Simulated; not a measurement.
# What r²SCAN and CCSD(T) cost for NSO

NSO (SMILES O=[N+]=S) has 3 atoms, and is taken here with a charge of +1 and with spin multiplicity 1. A run at the CCSD(T)/def2-TZVPP level (104 basis functions) needed 20 s, on 1 thread of an Intel Xeon at 2.5 GHz (Skylake/Cascade Lake). Every run below took under a minute.

Neighbour distances: N–S 1.49 Å, N–O 1.13 Å. Single points, run with an electronic-structure code. Each one ran with 1 thread of an Intel Xeon at 2.5 GHz (Skylake/Cascade Lake).

| Method | Basis | Energy (hartree) | Correlation energy (hartree) | HOMO–LUMO gap (eV) | Wall time | Notes |
| --- | --- | --- | --- | --- | --- | --- |
| PBE0 | def2-TZVPD (123 functions) | −527.55267 | – | 6.61 | 10 s | also forces |
| CCSD(T) | def2-TZVPP (104 functions) | −527.13331 | −0.65460 | – | 20 s | 7 frozen orbitals |

No ratio is drawn from the two times, since the runs differ in settings. A busy host probably lengthened the runs of PBE0/def2-TZVPD and CCSD(T)/def2-TZVPP.

Another geometry was used too. Neighbour distances: N–S 1.45 Å, N–O 1.14 Å. Single point, computed with an electronic-structure code. Settings: def2-SVP (46 functions); no search from other starts. r²SCAN-D4 took 4.9 s on 1 thread of an Intel Xeon at 2.5 GHz (Skylake/Cascade Lake). Result: energy −527.44719 hartree.

A busy host probably lengthened the run of r²SCAN-D4.

The CCSD(T)/def2-TZVPP run was launched with `dft run input.yaml --threads 1 --pin off --max-ram 2610MiB --events-out events.jsonl --progress --plain --runs-dir runs`.

Each time is the wall time of a single run on a shared host, where other jobs can slow it. The times of the program are those of a development build of December 2026. Unless noted, its times include a search for a lower state from other starts. Results belong to these settings; their convergence is not shown here.
